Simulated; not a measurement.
The cost of calculations on Cr2Al

The system is a crystal of composition Cr2Al. A run at the r²SCAN level (3 atoms, 18×18×18 k mesh) finished in 6.1 min, on 1 thread of an Intel Xeon 6975P-C (Granite Rapids). Every run below took under ten minutes.

Cell: 3 atoms, space group Fmmm, edges of 6.468, 6.276 and 2.582 Å, angles of 82.5°, 74.2° and 23.3°, 12.62 Å³ per atom. Single points with forces, stress, bands on a path, DOS, Bader charges, populations and fields on a grid, computed with an electronic-structure code. Settings: an 18×18×18 k mesh. Hardware for each run: 1 thread of an Intel Xeon 6975P-C (Granite Rapids).

Method  Basis        Gap (eV)  Pressure (GPa)  Largest force (eV/Å)  Wall time  Notes
LDA     PAW, 420 eV  none      −11.7           0.367                 85 s       no spin polarisation
PBE     PAW, 420 eV  none      0.0             0.000                 81 s       no spin polarisation
r²SCAN  PAW, 500 eV  none      −4.2            0.072                 6.1 min    spin-polarised

No ratio to PBE is drawn for r²SCAN, since the runs differ in settings.

The r²SCAN run was launched with:
    dft run input.yaml --threads 1 --pin off --max-ram 2560MiB --backend cpu --events-out ev --progress --plain --runs-dir out

Times are wall-clock times, each measured once on a host shared with other jobs, which makes it rough. The program was a development build of December 2026, and later builds may differ in speed. With spin, its times can include a search for a lower state. Some runs may not have reached the lowest state. The results hold for the settings shown, and need not be converged.
